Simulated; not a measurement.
# What PBEsol and HSE06 cost for Si48C47Te

The system is a supercell of composition Si48C47Te with a charge of −1 per cell. A run at the HSE06 level (96 atoms, 1×1×1 shifted k mesh) finished in 30 s, on one NVIDIA GB200 GPU and 8 threads of an Arm Neoverse V2.

Cell: 96 atoms, edges of 9.234, 10.663 and 10.076 Å, angles of 90°, 10.33 Å³ per atom. Single point with forces, populations and analysis of states, computed with an electronic-structure code. Settings: plane waves to 420 eV with PAW; a 1×1×1 shifted k mesh; spin-polarised; symmetry off. HSE06 took 30 s on one NVIDIA GB200 GPU and 8 threads of an Arm Neoverse V2. Result: largest force 0.443 eV/Å.

At one k point in this cell, the results of HSE06 may be off.

Starting cell: 96 atoms, edges of 9.234, 10.663 and 10.076 Å, angles of 90°, 10.33 Å³ per atom. Its atoms' positions may differ from those above. Relaxation of the atoms, computed with an electronic-structure code. Further output: populations. Settings: plane waves to 420 eV with PAW; a 1×1×1 shifted k mesh; spin-polarised; symmetry off. PBEsol took 18 s on one NVIDIA GB200 GPU and 8 threads of an Arm Neoverse V2. Result: gap 0.24 eV, net moment 1.00 μB.

The HSE06 run was launched with `dft run in.yaml --threads 8 --pin off --max-ram 118750MiB --runs-dir r --events-out ev --progress --plain --backend cuda --devices 0, --max-vram 170GiB`.

Each time is the wall time of a single run on a host shared with other jobs, which makes it rough. Other jobs may have used the GPU too. The program was a development build of December 2026, and later builds may differ in speed. With spin, its times can include a search for a lower state. Gaps lie between the cell's highest filled and lowest empty level on the k mesh. The results hold for the settings shown, and need not be converged.
